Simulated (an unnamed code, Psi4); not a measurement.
# What PBE and CCSD(T) cost for Li2Cl2

Li2Cl2 has 4 atoms, and is taken here as neutral and with spin multiplicity 1. A run at the CCSD(T)/def2-TZVPP level (122 basis functions) took 3.4 s in the unnamed code, on 4 threads of an Arm Neoverse V1, building on an earlier run.

Neighbour distances: Li–Cl 2.19 Å, Li–Li 2.56 Å. Single points, run with the unnamed code. Settings: no search from other starts. Hardware for each run: 4 threads of an Arm Neoverse V1.

| Method | Basis | Energy (hartree) | Correlation energy (hartree) | HOMO–LUMO gap (eV) | Wall time | Notes |
| --- | --- | --- | --- | --- | --- | --- |
| LDA | def2-TZVP (102 functions) | −932.44040 | – | 5.51 | 0.40 s | started from an earlier run |
| PBE-D4 | def2-TZVP (102 functions) | −935.26860 | – | 5.36 | 0.60 s | started from an earlier run |
| r²SCAN-D4 | def2-TZVP (102 functions) | −935.62473 | – | 6.38 | 1.4 s | started from an earlier run |
| HF | 6-31G (44 functions) | −934.07177 | – | 12.08 | 0.15 s |  |
| B3LYP-D4 | def2-TZVP (102 functions) | −935.74681 | – | 6.73 | 0.75 s | started from an earlier run |
| r²SCANh-D4 | def2-TZVP (102 functions) | −935.62239 | – | 7.00 | 1.5 s | started from an earlier run |
| ωB97M-V | def2-TZVP (102 functions) | −935.63587 | – | 10.28 | 2.2 s | started from an earlier run |
| PBE-QIDH | def2-TZVP (102 functions) | −935.19310 | – | – | 1.1 s | 10 frozen orbitals; started from an earlier run |
| MP2 | def2-TZVP (102 functions) | −934.61640 | −0.45850 | – | 0.35 s | 10 frozen orbitals; started from an earlier run |
| RPA@PBE | def2-TZVP (102 functions) | −934.91335 | −0.78004 | – | 0.95 s | 10 frozen orbitals; started from an earlier run |
| CCSD(T) | def2-TZVPP (122 functions) | −934.68683 | −0.52689 | – | 3.4 s | 10 frozen orbitals; started from an earlier run |

No ratio to PBE-D4/def2-TZVP is drawn for the higher levels, because of different settings or a start from an earlier run.

Another geometry was used too. Neighbour distances: Li–Cl 2.16 Å, Li–Li 2.82 Å. Single points, computed with Psi4 1.11.

| Method | Basis | Energy (hartree) | HOMO–LUMO gap (eV) | Hardware | Notes |
| --- | --- | --- | --- | --- | --- |
| SVWN5 | 6-31G* (64 functions) | −932.36401 | 5.20 | 1 thread, AMD EPYC 7R43 (Zen 3) |  |
| B3LYP | 6-31G* (64 functions) | −935.66117 | 6.44 | 1 thread, Intel Xeon Platinum 8259CL (Cascade Lake) | also forces |
| B2PLYP | 6-31G (44 functions) | −935.21312 | – | 1 thread, Intel Xeon Platinum 8259CL (Cascade Lake) | 10 frozen orbitals; density fitting for correlation |

No ratio to SVWN5/6-31G* is drawn for B3LYP/6-31G* or B2PLYP/6-31G, since the runs differ in hardware and settings.

The CCSD(T)/def2-TZVPP run was launched with `dft run in.yaml --threads 4 --pin off --events-out ev --progress --plain --max-ram 3916MiB`.

Each time is the wall time of a single run on a shared host, where other jobs can slow it. The times of the unnamed code are those of a development build of December 2026. The results hold for the settings shown, and need not be converged.
